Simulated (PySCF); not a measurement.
What LDA and B3LYP cost for C4H5F3

C4H5F3 (SMILES C=CCC(F)(F)F) has 12 atoms, and is taken here as neutral and with spin multiplicity 1. An NMR calculation at the B3LYP/pcSseg-1 level (144 basis functions) finished in 12 s in PySCF, on 1 thread of an Arm Neoverse V1. Every run below took under a minute.

Neighbour distances: C–F 1.33 to 1.34 Å, C–C 1.33 to 1.51 Å, C–H 1.09 to 1.10 Å. NMR calculations, computed with PySCF 2.14.0 (with in-house routines). Settings: pcSseg-1 (144 functions); density fitting. Each run used 1 thread of an Arm Neoverse V1.

Method     Mean C shielding (ppm)  Mean H shielding (ppm)  HOMO–LUMO gap (eV)  Wall time
LDA        64.8                    26.25                   5.59                15 s
BLYP       63.6                    26.98                   5.62                18 s
B3LYP      68.2                    26.96                   7.39                12 s
CAM-B3LYP  70.2                    26.86                   10.41               16 s
PBE0       74.3                    26.77                   7.86                12 s

With matching settings and hardware, PBE0 took about 0.81 times as long as LDA. A ratio under one can come from fewer iterations or a quieter host.

Times are wall-clock times, each measured once on a host shared with other jobs, which makes it rough. Results belong to these settings; their convergence is not shown here.
